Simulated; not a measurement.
# What PBE and HSE06 cost for Hf7CuO16

The system is a supercell of composition Hf7CuO16 with a charge of −1 per cell. A run at the HSE06 level (24 atoms, 1×1×1 shifted k mesh) finished in 49 s, on 8 threads of an Intel Xeon Platinum 8559C (Emerald Rapids), building on an earlier run. Every run below took under a minute.

Cell: 24 atoms, edges of 7.471, 6.784 and 7.336 Å, angles of 63.8°, 65.7° and 61.7°, 11.83 Å³ per atom. Single points with forces, run with an electronic-structure code. Settings: a 1×1×1 shifted k mesh; spin-polarised; total moment held. Hardware for each run: 8 threads of an Intel Xeon Platinum 8559C (Emerald Rapids).

| Method | Basis | Gap (eV) | Largest force (eV/Å) | Net moment (μB) | Wall time | Notes |
| --- | --- | --- | --- | --- | --- | --- |
| PBE | PAW (an earlier set), 550 eV | 0.59 | 0.011 | 2.00 | 6.8 s |  |
| r²SCAN | PAW (an earlier set), 500 eV | 0.88 | 0.265 | 2.00 | 11 s |  |
| HSE06 | PAW (an earlier set), 420 eV | 2.01 | 0.454 | 2.00 | 49 s | started from an earlier run; also populations, field gradients and analysis of states |

No ratio to PBE is drawn for r²SCAN or HSE06, since the runs differ in settings.

The HSE06 run was launched with `dft run input.yaml --threads 8 --pin off --max-ram 18841MiB --backend cpu --events-out ev --progress --plain --runs-dir out`.

Each time is the wall time of a single run on a host shared with other jobs, which makes it rough. The program was a development build of December 2026, and later builds may differ in speed. With spin, its times can include a search for a lower state. Gaps lie between the cell's highest filled and lowest empty level on the k mesh. The 1×1×1 mesh is coarse, and a denser one would cost more. The results hold for the settings shown, and need not be converged.
